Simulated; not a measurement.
Timings for C3H4Al: r²SCAN and PBE0

C3H4Al has 8 atoms, and is taken here with a charge of −1 and with spin multiplicity 3, which need not be its ground state. A run at the PBE0/def2-TZVPD level (190 basis functions) needed 68 s, on 2 threads of an Intel Xeon at 2.5 GHz (Skylake/Cascade Lake). Every run below took under five minutes.

Neighbour distances: Al–C 2.01 to 2.16 Å, C–C 1.27 to 1.45 Å, Al–H 1.61 Å, C–H 1.10 Å. Single point, run with an electronic-structure code. Settings: def2-TZVPD (190 functions); unrestricted. PBE0 took 68 s on 2 threads of an Intel Xeon at 2.5 GHz (Skylake/Cascade Lake). Result: energy −358.74000 hartree.

Another geometry was used too. Neighbour distances: Al–C 2.01 to 2.12 Å, C–C 1.27 to 1.47 Å, Al–H 1.58 Å, C–H 1.10 Å. Single point, run with an electronic-structure code. Settings: def2-SVPD (116 functions); unrestricted; no search from other starts. r²SCAN-D4 took 6.6 s on 2 threads of an Intel Xeon at 2.5 GHz (Skylake/Cascade Lake). Result: energy −358.69816 hartree.

The highest filled level lies above zero in at least one run, where the extra charge is then held only by the finite basis.

The PBE0/def2-TZVPD run was launched with:
    dft run input.yaml --threads 2 --pin off --max-ram 4350MiB --events-out events.jsonl --progress --plain --runs-dir runs

Each time is the wall time of a single run on a shared host, where other jobs can slow it. The times of the program are those of a development build of December 2026. Unless noted, its times include a search for a lower state from other starts. The results hold for the settings shown, and need not be converged.
